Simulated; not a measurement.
# CH3Si2 at 2 levels of theory: results, times and hardware

CH3Si2 has 6 atoms, and is taken here with a charge of −1 and with spin multiplicity 1. A run at the r²SCAN-D4/def2-SVPD level (92 basis functions) finished in 1.1 s, on 1 thread of an Intel Xeon 6975P-C (Granite Rapids). Every run below took under ten seconds.

Neighbour distances: Si–C 1.72 to 1.77 Å, Si–H 1.51 Å. No bond of normal length joins CH2Si2 and H, which come within 1.86 Å. Single points, run with an electronic-structure code. Each run used 1 thread of an Intel Xeon 6975P-C (Granite Rapids).
- r²SCAN-D4 (def2-SVPD, 92 functions; no search from other starts): 1.1 s; energy −618.54600 hartree, HOMO–LUMO gap 3.17 eV
- HF (STO-3G, 26 functions): 0.10 s; energy −609.95223 hartree

No ratio is drawn from the two times, since the runs differ in settings.

The r²SCAN-D4/def2-SVPD run was launched with `dft run input.yaml --threads 1 --pin off --max-ram 2610MiB --events-out events.jsonl --progress --plain --runs-dir runs`.

Times are wall-clock times, each measured once on a shared host, where other jobs can slow it. The times of the program are those of a development build of December 2026. Unless noted, its times include a search for a lower state from other starts. The results hold for the settings shown, and need not be converged.
